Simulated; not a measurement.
# Timings for AlBrCl2: PBE, PBE0 and more

AlBrCl2 has 4 atoms, and is taken here with a charge of +1 and with spin multiplicity 2. A run at the PBE0-D4/def2-TZVP level (159 basis functions) took 6.0 s, on 4 threads of an Arm Neoverse V2, building on an earlier run. Every run below took under ten seconds.

Neighbour distances: Al–Br 2.24 Å, Al–Cl 2.09 Å. Single points, computed with an electronic-structure code. Settings: def2-TZVP (159 functions); unrestricted; no search from other starts; started from an earlier run. Hardware for each run: 4 threads of an Arm Neoverse V2.

| Method | Energy (hartree) | Wall time |
| --- | --- | --- |
| PBE-D4 | −3735.95196 | 2.4 s |
| r²SCAN-D4 | −3736.74127 | 7.0 s |
| PBE0-D4 | −3736.11992 | 6.0 s |

No ratio to PBE-D4 is drawn for r²SCAN-D4 or PBE0-D4, because of a start from an earlier run.

The PBE0-D4 run was launched with `dft run in.yaml --threads 4 --pin off --events-out ev --progress --plain --max-ram 3916MiB`.

Each time is the wall time of a single run on a shared host, where other jobs can slow it. The program was a development build of December 2026, and later builds may differ in speed. The results hold for the settings shown, and need not be converged.
